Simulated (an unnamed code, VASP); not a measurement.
# Timings for Tl2BiN3: r²SCAN

The system is a crystal of composition Tl2BiN3. A relaxation of cell and atoms at the r²SCAN+rVV10 level (6 atoms, 6×6×6 k mesh) took 92 min in VASP, with 1 MPI rank on an Intel Xeon.

Starting cell: 6 atoms, space group Cmmm, edges of 6.005, 6.005 and 3.718 Å, angles of 90°, 90° and 131.9°, 16.63 Å³ per atom. Relaxation of cell and atoms, run with VASP 6.6.1. Settings: plane waves to 660 eV with PAW (Bi_d, N, Tl_d); a 6×6×6 k mesh; no spin polarisation. r²SCAN+rVV10 took 92 min with 1 MPI rank on an Intel Xeon. Result: relaxed volume 16.76 Å³/atom, no gap.

The time of r²SCAN+rVV10 includes a first relaxation with PBE, which took 19 min.

Starting cell: 6 atoms, space group P1, edges of 5.935, 5.967 and 3.773 Å, angles of 89.8°, 90.5° and 131.3°, 16.73 Å³ per atom. Relaxation of cell and atoms, run with the unnamed code. Settings: plane waves to 420 eV with PAW; a 4×4×6 k mesh; no spin polarisation; PBEsol on 2 threads of an Arm Neoverse V1. Result: relaxed volume 16.64 Å³/atom, no gap.

Each step of the r²SCAN+rVV10 run was launched with `mpirun -np 1 vasp_std > vasp.out`.

Times are wall-clock times, each measured once on a host shared with other jobs, which makes it rough. The results hold for the settings shown, and need not be converged.
